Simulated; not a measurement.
# The cost of calculations on C2H6F4OTi

C2H6F4OTi has 14 atoms, and is taken here as neutral and with spin multiplicity 1. A run at the CCSD(T)/def2-TZVPP level took 10 s, on one NVIDIA H100 GPU and 4 threads of an AMD EPYC 7R13 (Zen 3). Every run below took under a minute.

Neighbour distances: Ti–F 1.73 to 1.75 Å, Ti–O 2.27 Å, C–O 1.41 Å, C–H 1.10 Å. Single points, run with an electronic-structure code. Settings: def2-TZVPP.

| Method | Energy (hartree) | Dipole (D) | Wall time | Hardware | Notes |
| --- | --- | --- | --- | --- | --- |
| LDA | −1398.60321 | 4.54 | 2.6 s | 8 threads, Intel Xeon Platinum 8259CL (Cascade Lake) | also forces |
| PBE-D4 | −1403.67057 | 4.44 | 3.5 s | 8 threads, Intel Xeon Platinum 8259CL (Cascade Lake) | also forces |
| B97M-V | −1404.06043 | 4.48 | 12 s | 8 threads, Intel Xeon Platinum 8259CL (Cascade Lake) | also forces |
| r²SCAN-D4 | −1404.17562 | 4.55 | 6.3 s | 8 threads, Intel Xeon Platinum 8259CL (Cascade Lake) | also forces |
| B3LYP-D4 | −1404.47461 | 4.65 | 7.4 s | 8 threads, Intel Xeon Platinum 8259CL (Cascade Lake) | also forces |
| PBE0-D4 | −1403.67393 | 4.65 | 7.2 s | 8 threads, Intel Xeon Platinum 8259CL (Cascade Lake) | also forces |
| ωB97M-V | −1404.20323 | 4.65 | 14 s | 8 threads, Intel Xeon Platinum 8259CL (Cascade Lake) | also forces |
| PBE-QIDH | −1403.48443 | – | 9.7 s | 8 threads, Intel Xeon Platinum 8259CL (Cascade Lake) |  |
| MP2 | −1402.80996 | – | 8.9 s | 8 threads, Intel Xeon Platinum 8259CL (Cascade Lake) |  |
| CCSD(T) | −1402.91221 | – | 10 s | 1 × NVIDIA H100 + 4 threads, AMD EPYC 7R13 (Zen 3) |  |

On like hardware and at like settings, r²SCAN-D4 took about 1.8 times as long as PBE-D4, and ωB97M-V about 4.0 times. No ratio to PBE-D4 is drawn for PBE-QIDH, MP2 or CCSD(T), since the runs differ in hardware or settings.

The MP2 run was launched with `dft run input.yaml --threads 8 --pin off --max-ram 18432MiB --backend cpu --events-out ev --progress --plain --runs-dir out`.

Each time is the wall time of a single run on a shared host, where other jobs can slow it. Other jobs may have used the GPU too. The times of the program are those of a development build of December 2026. Unless noted, its times include a search for a lower state from other starts. The results hold for the settings shown, and need not be converged.
